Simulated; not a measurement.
# Timings for BPH6: PBE, CCSD(T) and more

BPH6 has 8 atoms, and is taken here as neutral and with spin multiplicity 1. A run at the CCSD(T)/def2-TZVPP level (157 basis functions) needed 11 s, on 2 threads of an Intel Xeon Platinum 8375C (Ice Lake). Every run below took under a minute.

Neighbour distances: B–P 1.96 Å, P–H 1.42 Å, B–H 1.20 to 1.39 Å. Single points, run with an electronic-structure code. Each run used 2 threads of an Intel Xeon Platinum 8375C (Ice Lake).

| Method | Basis | Energy (hartree) | Correlation energy (hartree) | HOMO–LUMO gap (eV) | Wall time | Notes |
| --- | --- | --- | --- | --- | --- | --- |
| BLYP-D4 | def2-TZVPP (157 functions) | −369.74375 | – | – | 1.3 s |  |
| PBE-D4 | def2-TZVPP (157 functions) | −369.55712 | – | – | 1.4 s |  |
| B97M-V | def2-TZVPP (157 functions) | −369.68998 | – | – | 6.0 s |  |
| r²SCAN-D4 | def2-TZVPP (157 functions) | −369.72030 | – | – | 3.3 s |  |
| B3LYP-D4 | def2-TZVPP (157 functions) | −369.80712 | – | – | 1.6 s |  |
| PBE0-D4 | def2-TZVPP (157 functions) | −369.59867 | – | 7.62 | 1.7 s |  |
| ωB97M-V | def2-TZVPP (157 functions) | −369.70365 | – | – | 4.0 s |  |
| PBE-QIDH | def2-TZVPP (157 functions) | −369.50348 | – | – | 2.8 s | 6 frozen orbitals |
| MP2 | def2-QZVPP (307 functions) | −369.20498 | −0.33753 | – | 9.5 s | 6 frozen orbitals |
| RPA@PBE | def2-TZVPP (157 functions) | −369.43414 | −0.60526 | – | 2.5 s | 6 frozen orbitals |
| CCSD(T) | def2-TZVPP (157 functions) | −369.22847 | −0.37287 | – | 11 s | 6 frozen orbitals |

On like hardware and at like settings, PBE-QIDH/def2-TZVPP took about 2.0 times as long as PBE-D4/def2-TZVPP, RPA@PBE/def2-TZVPP about 1.8 times and CCSD(T)/def2-TZVPP about 7.8 times. No ratio to PBE-D4/def2-TZVPP is drawn for MP2/def2-QZVPP, since the runs differ in settings.

The CCSD(T)/def2-TZVPP run was launched with `dft run in.yaml --threads 2 --pin off --events-out ev --progress --plain --max-ram 4352MiB`.

Times are wall-clock times, each measured once on a shared host, where other jobs can slow it. The program was a development build of December 2026, and later builds may differ in speed. Unless noted, its times include a search for a lower state from other starts. Results belong to these settings; their convergence is not shown here.
